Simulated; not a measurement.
# What PBE and CCSD(T) cost for MgAlNH4

MgAlNH4 has 7 atoms, and is taken here as neutral and with spin multiplicity 1. A run at the CCSD(T)/def2-TZVPP level (161 basis functions) took 33 s, on 2 threads of an Arm Neoverse V1.

Neighbour distances include: Mg–Al 2.76 Å, Al–N 1.74 Å, Mg–N 1.95 Å, Al–H 1.58 to 1.64 Å. Single points, computed with an electronic-structure code. Settings: def2-TZVPP (161 functions). Each one ran with 2 threads of an Arm Neoverse V1.
- PBE-D4: 1.6 s; energy −499.38643 hartree
- r²SCAN-D4: 3.1 s; energy −499.63577 hartree
- B3LYP-D4: 4.4 s; energy −499.77977 hartree
- PBE0-D4: 3.5 s; energy −499.43206 hartree, HOMO–LUMO gap 6.37 eV
- ωB97M-V: 10 s; energy −499.66294 hartree
- CCSD(T) (7 frozen orbitals): 33 s; energy −498.91738 hartree, correlation energy −0.55716 hartree

With matching settings and hardware, r²SCAN-D4 took about 2.0 times as long as PBE-D4, ωB97M-V about 6.5 times and CCSD(T) about 21 times.

The CCSD(T) run was launched with `dft run in.yaml --threads 2 --pin off --events-out ev --progress --plain --max-ram 4352MiB`.

Times are wall-clock times, each measured once on a shared host, where other jobs can slow it. The times of the program are those of a development build of December 2026. Unless noted, its times include a search for a lower state from other starts. Results belong to these settings; their convergence is not shown here.
